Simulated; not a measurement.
# Timings for InBNH4F: r²SCAN, CCSD(T) and more

InBNH4F (SMILES [NH2][In+][BH2-]F) has 8 atoms, and is taken here as neutral and with spin multiplicity 1. A run at the CCSD(T)/def2-SVP level (88 basis functions) took 9.3 s, on 1 thread of an Intel Xeon Platinum 8375C (Ice Lake). Every run below took under ten seconds.

Neighbour distances include: In–N 2.06 Å, In–B 2.60 Å, B–F 1.34 Å, N–H 1.02 Å. Single points, computed with an electronic-structure code. Settings: core potential. Hardware for each run: 1 thread of an Intel Xeon Platinum 8375C (Ice Lake).

| Method | Basis | Energy (hartree) | Correlation energy (hartree) | Wall time | Notes |
| --- | --- | --- | --- | --- | --- |
| MP2 | def2-TZVPP (199 functions) | −371.09773 | −0.86642 | 6.3 s | 7 frozen orbitals |
| CCSD(T) | def2-SVP (88 functions) | −370.58176 | −0.58341 | 9.3 s | 7 frozen orbitals |

No ratio is drawn from the two times, since the runs differ in settings.

Another geometry was used too. Neighbour distances include: In–N 2.09 Å, In–B 2.76 Å, B–F 1.33 Å, N–H 1.01 Å. Single point, computed with an electronic-structure code. Settings: def2-SVP (88 functions); no search from other starts; core potential. r²SCAN-D4 took 3.3 s on 1 thread of an Intel Xeon Platinum 8375C (Ice Lake). Result: energy −371.85545 hartree, HOMO–LUMO gap 3.30 eV.

The CCSD(T)/def2-SVP run was launched with `dft run input.yaml --threads 1 --pin off --max-ram 2610MiB --events-out events.jsonl --progress --plain --runs-dir runs`.

Times are wall-clock times, each measured once on a host shared with other jobs, which makes it rough. The program was a development build of December 2026, and later builds may differ in speed. Unless noted, its times include a search for a lower state from other starts. Results belong to these settings; their convergence is not shown here.
